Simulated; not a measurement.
How long does CCSD(T) take for C2HF2?

C2HF2 has 5 atoms, and is taken here with a charge of +1 and with spin multiplicity 3, which need not be its ground state. A run at the CCSD(T)/def2-TZVPP level (138 basis functions) needed 1.9 min, on 2 threads of an Arm Neoverse N1. Every run below took under five minutes.

Neighbour distances: C–F 1.25 to 1.27 Å, C–C 1.41 Å, C–H 1.09 Å. Single points, computed with an electronic-structure code. Settings: unrestricted. Hardware for each run: 2 threads of an Arm Neoverse N1.

Method   Basis                       Energy (hartree)  Correlation energy (hartree)  Wall time  Notes
PBE0     def2-TZVPD (163 functions)  −275.83677        –                             6.0 s      also forces
CCSD(T)  def2-TZVPP (138 functions)  −275.64096        −0.77281                      1.9 min    4 frozen orbitals

No ratio is drawn from the two times, since the runs differ in settings.

The CCSD(T)/def2-TZVPP run was launched with:
    dft run input.yaml --threads 2 --pin off --max-ram 4350MiB --events-out events.jsonl --progress --plain --runs-dir runs

Each time is the wall time of a single run on a shared host, where other jobs can slow it. The times of the program are those of a development build of December 2026. Unless noted, its times include a search for a lower state from other starts. Results belong to these settings; their convergence is not shown here.
